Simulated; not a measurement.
# Timings for Li30GeF32: PBEsol and r²SCAN

The system is a supercell of composition Li30GeF32 with a charge of +1 per cell. A run at the r²SCAN level (63 atoms, 1×1×1 shifted k mesh) took 8.7 s, on one NVIDIA GB300 GPU and 8 threads of an Arm Neoverse V2.

Cell: 63 atoms, edges of 8.015 Å, angles of 90°, 8.17 Å³ per atom. Single point with forces, populations and analysis of states, computed with an electronic-structure code. Settings: plane waves to 500 eV with PAW; a 1×1×1 shifted k mesh; spin-polarised; symmetry off. r²SCAN took 8.7 s on one NVIDIA GB300 GPU and 8 threads of an Arm Neoverse V2. Result: gap 1.03 eV, largest force 0.064 eV/Å, net moment 1.00 μB.

Starting cell: 63 atoms, edges of 8.015 Å, angles of 90°, 8.17 Å³ per atom. Its atoms' positions may differ from those above. Relaxation of the atoms, computed with an electronic-structure code. Further output: populations. Settings: plane waves to 420 eV with PAW; a 1×1×1 shifted k mesh; spin-polarised; symmetry off. PBEsol took 4.9 s on one NVIDIA GB300 GPU and 8 threads of an Arm Neoverse V2. Result: gap 0.53 eV, net moment 1.00 μB.

The r²SCAN run was launched with `dft run in.yaml --threads 8 --pin off --max-ram 118750MiB --runs-dir r --events-out ev --progress --plain --backend cuda --devices 0,`.

Each time is the wall time of a single run on a shared host, where other jobs can slow it. Other jobs may have used the GPU too. The program was a development build of December 2026, and later builds may differ in speed. With spin, its times can include a search for a lower state. Gaps lie between the cell's highest filled and lowest empty level on the k mesh. The 1×1×1 mesh is coarse, and a denser one would cost more. Results belong to these settings; their convergence is not shown here.
